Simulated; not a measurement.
# Timings for C4H11In: HF and r²SCAN

C4H11In (SMILES [CH3][InH][CH](C)C) has 16 atoms, and is taken here as neutral and with spin multiplicity 1. A run at the r²SCAN-D4/def2-SVP level (137 basis functions) took 3.9 s, on 2 threads of an Arm Neoverse V1. Every run below took under ten seconds.

Neighbour distances: In–C 2.25 to 2.28 Å, C–C 1.52 Å, In–H 1.78 Å, C–H 1.09 to 1.10 Å. Single points, computed with an electronic-structure code. Each one ran with 2 threads of an Arm Neoverse V1.
- r²SCAN-D4 (def2-SVP, 137 functions; no search from other starts; core potential): 3.9 s; energy −348.98506 hartree, HOMO–LUMO gap 3.79 eV
- HF (STO-3G, 58 functions): 0.62 s; energy −5838.89954 hartree

No cost ratio is given, since the runs differ in settings.

The r²SCAN-D4/def2-SVP run was launched with `dft run input.yaml --threads 2 --pin off --max-ram 6090MiB --events-out events.jsonl --progress --plain --runs-dir runs`.

Each time is the wall time of a single run on a shared host, where other jobs can slow it. The program was a development build of December 2026, and later builds may differ in speed. Unless noted, its times include a search for a lower state from other starts. Results belong to these settings; their convergence is not shown here.
